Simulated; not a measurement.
# GaH5O3 at 12 levels of theory: results, times and hardware

GaH5O3 has 9 atoms, and is taken here as neutral and with spin multiplicity 1. A run at the CCSD(T)/def2-TZVPP level (211 basis functions) finished in 1.9 min, on 4 threads of an Arm Neoverse V1. Every run below took under five minutes.

Neighbour distances: Ga–O 1.88 to 2.11 Å, O–O 1.45 Å, Ga–H 1.56 to 1.57 Å, O–H 0.96 to 0.99 Å. The geometry need not be a minimum. Single points, run with an electronic-structure code. Each one ran with 4 threads of an Arm Neoverse V1.

| Method | Basis | Energy (hartree) | Correlation energy (hartree) | HOMO–LUMO gap (eV) | Wall time | Notes |
| --- | --- | --- | --- | --- | --- | --- |
| LDA | def2-TZVPP (211 functions) | −2148.91210 | – | – | 0.95 s |  |
| PBE-D4 | def2-TZVPP (211 functions) | −2153.04935 | – | – | 1.6 s |  |
| B97M-V | def2-TZVPP (211 functions) | −2153.13649 | – | – | 7.0 s |  |
| r²SCAN-D4 | def2-TZVPP (211 functions) | −2153.45573 | – | – | 3.7 s |  |
| HF | STO-3G (38 functions) | −2125.26514 | – | – | 0.15 s |  |
| B3LYP-D4 | def2-TZVPP (211 functions) | −2153.63834 | – | – | 2.3 s |  |
| PBE0-D4 | def2-TZVPP (211 functions) | −2153.08036 | – | 6.71 | 2.4 s |  |
| ωB97M-V | def2-TZVPP (211 functions) | −2153.39413 | – | – | 7.5 s |  |
| PBE-QIDH | def2-TZVPP (211 functions) | −2152.70855 | – | – | 4.6 s | 12 frozen orbitals |
| MP2 | def2-QZVPP (410 functions) | −2152.11691 | −1.29344 | – | 17 s | 12 frozen orbitals |
| RPA@PBE | def2-TZVPP (211 functions) | −2152.22517 | −1.52566 | – | 4.3 s | 12 frozen orbitals |
| CCSD(T) | def2-TZVPP (211 functions) | −2151.80846 | −1.03595 | – | 1.9 min | 12 frozen orbitals |

At the same numerical settings on the same kind of machine, PBE-QIDH/def2-TZVPP took about 2.8 times as long as PBE-D4/def2-TZVPP, RPA@PBE/def2-TZVPP about 2.6 times and CCSD(T)/def2-TZVPP about 69 times. No ratio to PBE-D4/def2-TZVPP is drawn for MP2/def2-QZVPP, since the runs differ in settings.

The CCSD(T)/def2-TZVPP run was launched with `dft run in.yaml --threads 4 --pin off --events-out ev --progress --plain --max-ram 9574MiB`.

Each time is the wall time of a single run on a host shared with other jobs, which makes it rough. The program was a development build of December 2026, and later builds may differ in speed. Unless noted, its times include a search for a lower state from other starts. Results belong to these settings; their convergence is not shown here.
